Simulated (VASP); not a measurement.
# What PBE and r²SCAN cost for Hf3Cd

The system is a crystal of composition Hf3Cd. A run at the r²SCAN+U level (8 atoms, 5×5×5 k mesh) finished in 5.4 min in VASP, with 1 MPI rank on an AMD EPYC (Zen 3). Every run below took under ten minutes.

Starting cell: 8 atoms, space group Pm-3n, edges of 5.552 Å, angles of 90°, 21.39 Å³ per atom. Relaxation of cell and atoms, run with VASP 6.6.1. Settings: plane waves to 500 eV with PAW (Cd, Hf_pv); an 8×8×8 k mesh; no spin polarisation. PBE took 7.2 min with 1 MPI rank on an AMD EPYC (Zen 5). Result: relaxed volume 21.55 Å³/atom, no gap.

Another cell: 8 atoms, space group Pm-3n, edges of 5.283 Å, angles of 90°, 18.43 Å³ per atom. Single point, computed with VASP 6.6.1. Settings: plane waves to 550 eV with PAW (Cd, Hf_pv); a 5×5×5 k mesh; no spin polarisation. r²SCAN+U (U = 4.51 eV on Hf) took 5.4 min with 1 MPI rank on an AMD EPYC (Zen 3). Result: no gap, pressure 37.8 GPa.

The time of r²SCAN+U includes a first step with PBE, which took 1.7 min.

Each step of the r²SCAN+U run was launched with `mpirun -np 1 vasp_std > vasp.out`.

Each time is the wall time of a single run on a host shared with other jobs, which makes it rough. The results hold for the settings shown, and need not be converged.
